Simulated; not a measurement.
# C5H4N2O: results and run times by method

C5H4N2O (SMILES N#Cn1ccc(O)c1) has 12 atoms, and is taken here as neutral and with spin multiplicity 1. A run at the CCSD(T)/def2-SVP level (132 basis functions) finished in 45 s, on 2 threads of an Arm Neoverse V2. Every run below took under a minute.

Neighbour distances include: C–O 1.35 Å, C–N 1.16 to 1.41 Å, C–C 1.37 to 1.44 Å, O–H 0.97 Å. Single points, run with an electronic-structure code. Each run used 2 threads of an Arm Neoverse V2.

| Method | Basis | Energy (hartree) | Correlation energy (hartree) | Wall time | Notes |
| --- | --- | --- | --- | --- | --- |
| MP2 | def2-TZVPP (304 functions) | −376.91619 | −1.39832 | 15 s | 8 frozen orbitals |
| CCSD(T) | def2-SVP (132 functions) | −376.30504 | −1.21735 | 45 s | 8 frozen orbitals |

No cost ratio is given, since the runs differ in settings.

Another geometry was used too. Neighbour distances include: C–O 1.36 Å, C–N 1.15 to 1.38 Å, C–C 1.36 to 1.42 Å, O–H 0.96 Å. Single point, computed with an electronic-structure code. Settings: def2-SVP (132 functions); no search from other starts. r²SCAN-D4 took 3.0 s on 2 threads of an Arm Neoverse V2. Result: energy −377.12122 hartree, HOMO–LUMO gap 4.40 eV.

The CCSD(T)/def2-SVP run was launched with `dft run input.yaml --threads 2 --pin off --max-ram 5220MiB --events-out events.jsonl --progress --plain --runs-dir runs`.

Each time is the wall time of a single run on a host shared with other jobs, which makes it rough. The program was a development build of December 2026, and later builds may differ in speed. Unless noted, its times include a search for a lower state from other starts. Results belong to these settings; their convergence is not shown here.
